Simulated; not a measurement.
TiTe2 at 9 levels of theory: results, times and hardware

TiTe2 has 3 atoms, and is taken here with a charge of −1 and with spin multiplicity 4, which need not be its ground state. A run at the CCSD(T)/def2-SVPD level (104 basis functions) finished in 56 s, on 4 threads of an Arm Neoverse V1, building on an earlier run. Every run below took under five minutes.

Neighbour distances: Ti–Te 2.63 Å. Single points, computed with an electronic-structure code. Settings: unrestricted; no search from other starts; core potential; started from an earlier run. Each run used 4 threads of an Arm Neoverse V1.

Method     Basis                       Energy (hartree)  Correlation energy (hartree)  Wall time  Notes
BLYP-D4    def2-TZVPD (166 functions)  −1385.55909       –                             31 s
PBE-D4     def2-TZVPD (166 functions)  −1385.39388       –                             20 s
r²SCAN-D4  def2-TZVPD (166 functions)  −1385.80784       –                             49 s
HF         def2-TZVPD (166 functions)  −1382.58402       –                             84 s
PBE0-D4    def2-TZVPD (166 functions)  −1385.44511       –                             36 s
PBE-QIDH   def2-TZVPD (166 functions)  −1384.97275       –                             2.3 min    13 frozen orbitals
MP2        def2-TZVPD (166 functions)  −1383.75159       −1.16758                      1.7 min    13 frozen orbitals
RPA@PBE    def2-TZVPD (166 functions)  −1384.13822       −1.66697                      44 s       13 frozen orbitals
CCSD(T)    def2-SVPD (104 functions)   −1382.94594       −0.48229                      56 s       13 frozen orbitals

No ratio to PBE-D4/def2-TZVPD is drawn for the higher levels, because of different settings or a start from an earlier run.

The CCSD(T)/def2-SVPD run was launched with:
    dft run in.yaml --threads 4 --pin off --events-out ev --progress --plain --max-ram 3916MiB

Each time is the wall time of a single run on a host shared with other jobs, which makes it rough. The times of the program are those of a development build of December 2026. The results hold for the settings shown, and need not be converged.
